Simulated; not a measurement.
# GaH3OF: results and run times by method

GaH3OF has 6 atoms, and is taken here as neutral and with spin multiplicity 2. A geometry optimisation at the B3LYP/def2-SVP level (75 basis functions) took 28 s, on 2 threads of an Arm Neoverse V1. Every run below took under a minute.

Neighbour distances at the start: Ga–F 1.79 Å, Ga–O 1.82 Å, Ga–H 1.56 to 1.61 Å, O–H 0.97 Å. Geometry optimisation, computed with an electronic-structure code. Settings: def2-SVP (75 functions); unrestricted. B3LYP took 28 s on 2 threads of an Arm Neoverse V1. Result: energy −2101.36168 hartree, dipole 1.34 D.

Neighbour distances at the start: Ga–F 1.81 Å, Ga–O 1.84 Å, Ga–H 1.56 to 1.60 Å, O–H 0.98 Å. Geometry optimisation, computed with an electronic-structure code. Settings: def2-SVP (75 functions); unrestricted. PBE took 28 s on 2 threads of an Intel Xeon Platinum 8259CL (Cascade Lake). Result: energy −2100.84494 hartree, dipole 0.93 D.

The B3LYP run was launched with `dft run input.yaml --threads 2 --pin off --max-ram 3072MiB --backend cpu --events-out ev --progress --plain --runs-dir out`.

Times are wall-clock times, each measured once on a host shared with other jobs, which makes it rough. The times of the program are those of a development build of December 2026. Unless noted, its times include a search for a lower state from other starts. The results hold for the settings shown, and need not be converged.
